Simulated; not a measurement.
# The cost of calculations on C6H9FO

C6H9FO (SMILES C=CC1CCOC1F) has 17 atoms, and is taken here as neutral and with spin multiplicity 1. A run at the CCSD(T)/def2-SVP level (157 basis functions) finished in 2.5 min, on 2 threads of an Intel Xeon at 2.5 GHz (Skylake/Cascade Lake). Every run below took under five minutes.

Neighbour distances: C–F 1.39 Å, C–O 1.37 to 1.44 Å, C–C 1.34 to 1.54 Å, C–H 1.09 to 1.10 Å. Single points, computed with an electronic-structure code. Hardware for each run: 2 threads of an Intel Xeon at 2.5 GHz (Skylake/Cascade Lake).

| Method | Basis | Energy (hartree) | Correlation energy (hartree) | Wall time | Notes |
| --- | --- | --- | --- | --- | --- |
| MP2 | def2-TZVPP (374 functions) | −408.35823 | −1.47197 | 46 s | 8 frozen orbitals |
| CCSD(T) | def2-SVP (157 functions) | −407.70131 | −1.28491 | 2.5 min | 8 frozen orbitals |

No cost ratio is given, since the runs differ in settings.

Another geometry was used too. Neighbour distances: C–F 1.39 Å, C–O 1.37 to 1.43 Å, C–C 1.32 to 1.54 Å, C–H 1.08 to 1.10 Å. Single point, computed with an electronic-structure code. Settings: def2-SVP (157 functions); no search from other starts. r²SCAN-D4 took 6.0 s on 2 threads of an Intel Xeon at 2.5 GHz (Skylake/Cascade Lake). Result: energy −408.56589 hartree, HOMO–LUMO gap 6.19 eV.

The CCSD(T)/def2-SVP run was launched with `dft run input.yaml --threads 2 --pin off --max-ram 5220MiB --events-out events.jsonl --progress --plain --runs-dir runs`.

Times are wall-clock times, each measured once on a shared host, where other jobs can slow it. The times of the program are those of a development build of December 2026. Unless noted, its times include a search for a lower state from other starts. The results hold for the settings shown, and need not be converged.
